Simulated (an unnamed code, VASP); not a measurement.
# Timings for ThAs: PBE, HSE06 and more

The system is a crystal of composition ThAs. A run at the HSE06-D4+SOC level (2 atoms, 4×4×4 k mesh) took 1.7 min in the unnamed code, on 2 threads of an Arm Neoverse V2.

Cell: 2 atoms, space group Fm-3m, edges of 4.223 Å, angles of 60°, 26.62 Å³ per atom. Single points with forces and stress, run with the unnamed code.

| Method | Basis | k mesh | Gap (eV) | Pressure (GPa) | Wall time | Hardware | Notes |
| --- | --- | --- | --- | --- | --- | --- | --- |
| LDA | all-electron LAPW | 11×11×11 | none | −3.1 | 18 s | 1 thread, AMD EPYC 9R14 (Zen 4) | no spin polarisation; also bands on a path |
| PBEsol | all-electron LAPW | 11×11×11 | none | −1.4 | 11 s | 1 thread, AMD EPYC 9R14 (Zen 4) | no spin polarisation; also bands on a path |
| r²SCAN | PAW, 500 eV | 11×11×11 | none | 2.2 | 8.1 s | 1 thread, AMD EPYC 9R14 (Zen 4) | no spin polarisation; also bands on a path and field gradients |
| HSE06-D4+SOC | fully relativistic PAW, 420 eV | 4×4×4 | none | −2.6 | 1.7 min | 2 threads, Arm Neoverse V2 | noncollinear spin |

No ratio to LDA is drawn for r²SCAN or HSE06-D4+SOC, since the runs differ in hardware or settings.

Cell: 2 atoms, space group Fm-3m, edges of 4.223 Å, angles of 60°, 26.62 Å³ per atom. Single points, computed with VASP 6.6.1. Settings: a 6×6×6 k mesh; no spin polarisation.

| Method | Basis | Gap (eV) | Pressure (GPa) | Hardware | Notes |
| --- | --- | --- | --- | --- | --- |
| PBE | PAW (As, Th), 520 eV | none | 2.2 | 1 MPI rank, AMD EPYC 7R13 (Zen 3) |  |
| r²SCAN | PAW (As, Th), 520 eV | none | 2.2 | 1 MPI rank, AMD EPYC 7R13 (Zen 3) | also fields on a grid |
| HSE06 | PAW (As, Th), 400 eV | none | 0.5 | 1 MPI rank, Intel Xeon Platinum 8259CL (Cascade Lake) |  |

The HSE06-D4+SOC run was launched with `dft run input.yaml --threads 2 --pin off --max-ram 5632MiB --backend cpu --events-out ev --progress --plain --runs-dir out`.

Times are wall-clock times, each measured once on a host shared with other jobs, which makes it rough. The times of the unnamed code are those of a development build of December 2026. With spin, its times can include a search for a lower state. The 4×4×4 mesh is coarse, and a denser one would cost more. Some runs may not have reached the lowest state. Results belong to these settings; their convergence is not shown here.
